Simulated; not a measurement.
# What PBEsol and HSE06 cost for NaZn31S32

The system is a supercell of composition NaZn31S32. A run at the HSE06 level (64 atoms, 1×1×1 shifted k mesh) needed 3.0 min, on one NVIDIA GB300 GPU and 8 threads of an Arm Neoverse V2. Every run below took under five minutes.

Cell: 64 atoms, edges of 10.713 Å, angles of 90°, 19.21 Å³ per atom. Single point with forces, populations and analysis of states, run with an electronic-structure code. Settings: plane waves to 420 eV with PAW; a 1×1×1 shifted k mesh; spin-polarised; symmetry off. HSE06 took 3.0 min on one NVIDIA GB300 GPU and 8 threads of an Arm Neoverse V2. Result: largest force 0.170 eV/Å.

At one k point in this cell, the results of HSE06 may be off.

Starting cell: 64 atoms, edges of 10.713 Å, angles of 90°, 19.21 Å³ per atom. Its atoms' positions may differ from those above. Relaxation of the atoms, computed with an electronic-structure code. Further output: populations. Settings: plane waves to 420 eV with PAW; a 1×1×1 shifted k mesh; spin-polarised; symmetry off. PBEsol took 8.6 s on one NVIDIA GB300 GPU and 8 threads of an Arm Neoverse V2. Result: no gap, net moment 0.94 μB.

The HSE06 run was launched with `dft run in.yaml --threads 8 --pin off --max-ram 118750MiB --runs-dir r --events-out ev --progress --plain --backend cuda --devices 0,`.

Each time is the wall time of a single run on a host shared with other jobs, which makes it rough. Other jobs may have used the GPU too. The program was a development build of December 2026, and later builds may differ in speed. With spin, its times can include a search for a lower state. The 1×1×1 mesh is coarse, and a denser one would cost more. Results belong to these settings; their convergence is not shown here.
